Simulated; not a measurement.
# CH2BLiSi: results and run times by method

CH2BLiSi has 6 atoms, and is taken here as neutral and with spin multiplicity 1. A run at the CCSD(T)/def2-TZVPP level (151 basis functions) finished in 16 s, on 2 threads of an Arm Neoverse V1.

Neighbour distances include: Si–C 1.72 Å, B–Si 1.91 Å, Li–Si 2.41 Å, Li–C 1.99 Å. Single points, computed with an electronic-structure code. Settings: def2-TZVPP (151 functions). Hardware for each run: 2 threads of an Arm Neoverse V1.
- PBE-D4: 1.6 s; energy −360.80286 hartree
- r²SCAN-D4: 3.3 s; energy −360.98588 hartree
- B3LYP-D4: 2.1 s; energy −361.09754 hartree
- PBE0-D4: 1.9 s; energy −360.82886 hartree, HOMO–LUMO gap 2.93 eV
- ωB97M-V: 7.0 s; energy −360.98899 hartree
- CCSD(T) (7 frozen orbitals): 16 s; energy −360.43853 hartree, correlation energy −0.48411 hartree

With matching settings and hardware, r²SCAN-D4 took about 2.1 times as long as PBE-D4, ωB97M-V about 4.4 times and CCSD(T) about 10 times.

The CCSD(T) run was launched with `dft run in.yaml --threads 2 --pin off --events-out ev --progress --plain --max-ram 4352MiB`.

Each time is the wall time of a single run on a shared host, where other jobs can slow it. The program was a development build of December 2026, and later builds may differ in speed. Unless noted, its times include a search for a lower state from other starts. Results belong to these settings; their convergence is not shown here.
